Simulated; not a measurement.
# CH2GaInO at 2 levels of theory: results, times and hardware

CH2GaInO has 6 atoms, and is taken here as neutral and with spin multiplicity 1. A run at the r²SCAN-D4/def2-SVP level (96 basis functions) needed 6.6 s, on 1 thread of an AMD EPYC (Zen 3). Every run below took under a minute.

Neighbour distances include: In–O 2.50 Å, In–C 2.30 Å, Ga–O 1.75 Å, C–O 1.51 Å. Single points, run with an electronic-structure code. Each run used 1 thread of an AMD EPYC (Zen 3).

| Method | Basis | Energy (hartree) | HOMO–LUMO gap (eV) | Wall time | Notes |
| --- | --- | --- | --- | --- | --- |
| r²SCAN-D4 | def2-SVP (96 functions) | −2229.18961 | 2.85 | 6.6 s | no search from other starts; core potential |
| HF | STO-3G (57 functions) | −7696.09892 | – | 11 s |  |

No cost ratio is given, since the runs differ in settings.

The r²SCAN-D4/def2-SVP run was launched with `dft run input.yaml --threads 1 --pin off --max-ram 2610MiB --events-out events.jsonl --progress --plain --runs-dir runs`.

Each time is the wall time of a single run on a host shared with other jobs, which makes it rough. The times of the program are those of a development build of December 2026. Unless noted, its times include a search for a lower state from other starts. Results belong to these settings; their convergence is not shown here.
